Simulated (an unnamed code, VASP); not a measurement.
# Cs6Ca8GeF24 at 2 levels of theory: results, times and hardware

The system is a supercell of composition Cs6Ca8GeF24. A run at the HSE06 level (39 atoms, 1×1×1 shifted k mesh) needed 69 s in the unnamed code, on 8 threads of an Intel Xeon Platinum 8488C (Sapphire Rapids).

Cell: 39 atoms, edges of 8.989 Å, angles of 90°, 18.62 Å³ per atom. Single point with forces, populations, fields on a grid and analysis of states, computed with the unnamed code. Settings: plane waves to 420 eV with PAW; a 1×1×1 shifted k mesh; no spin polarisation; symmetry off. HSE06 took 69 s on 8 threads of an Intel Xeon Platinum 8488C (Sapphire Rapids). Result: gap 7.42 eV, largest force 0.115 eV/Å.

Cell: 39 atoms, edges of 8.989 Å, angles of 90°, 18.62 Å³ per atom. Its atoms' positions may differ from those above. Single point with forces and stress, computed with VASP 6.6.1. Settings: plane waves to 520 eV with PAW (Ca_sv, Cs_sv, F, Ge_d); a 1×1×1 shifted k mesh; no spin polarisation; symmetry off. PBEsol result: gap 5.74 eV, pressure −0.2 GPa, largest force 0.079 eV/Å.

The HSE06 run was launched with `dft run in.yaml --threads 8 --pin off --max-ram 13300MiB --runs-dir r --events-out ev --progress --plain`.

Each time is the wall time of a single run on a shared host, where other jobs can slow it. The times of the unnamed code are those of a development build of December 2026. Gaps lie between the cell's highest filled and lowest empty level on the k mesh. The 1×1×1 mesh is coarse, and a denser one would cost more. The results hold for the settings shown, and need not be converged.
